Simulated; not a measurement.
# Li8 at 4 levels of theory: results, times and hardware

Li8 has 8 atoms, and is taken here with a charge of +1 and with spin multiplicity 2. A run at the CCSD(T)/def2-TZVPP level (152 basis functions) needed 2.8 min, on 4 threads of an Arm Neoverse N1, building on an earlier run. Every run below took under five minutes.

Neighbour distances: Li–Li 2.45 to 3.05 Å. Single points, run with an electronic-structure code. Settings: unrestricted. Each one ran with 4 threads of an Arm Neoverse N1.
- PBE (def2-TZVP, 112 functions; no search from other starts; started from an earlier run): 3.4 s; energy −59.80311 hartree
- r²SCAN (def2-TZVP, 112 functions; no search from other starts; started from an earlier run): 8.0 s; energy −59.93966 hartree
- PBE0 (def2-TZVP, 112 functions): 7.5 s; energy −59.83678 hartree
- CCSD(T) (def2-TZVPP, 152 functions; no frozen orbitals; no search from other starts; started from an earlier run): 2.8 min; energy −59.84946 hartree, correlation energy −0.42311 hartree

No ratio to PBE/def2-TZVP is drawn for r²SCAN/def2-TZVP, PBE0/def2-TZVP or CCSD(T)/def2-TZVPP, because of different settings or a start from an earlier run. ⟨S²⟩ of the unrestricted determinant reaches 1.51, against 0.75 for a pure spin state. The T1 diagnostic reaches 0.093, so coupled cluster is less dependable here than usual.

The CCSD(T)/def2-TZVPP run was launched with `dft run in.yaml --threads 4 --pin off --events-out ev --progress --plain --max-ram 3916MiB`.

Each time is the wall time of a single run on a host shared with other jobs, which makes it rough. The times of the program are those of a development build of December 2026. Unless noted, its times include a search for a lower state from other starts. Results belong to these settings; their convergence is not shown here.
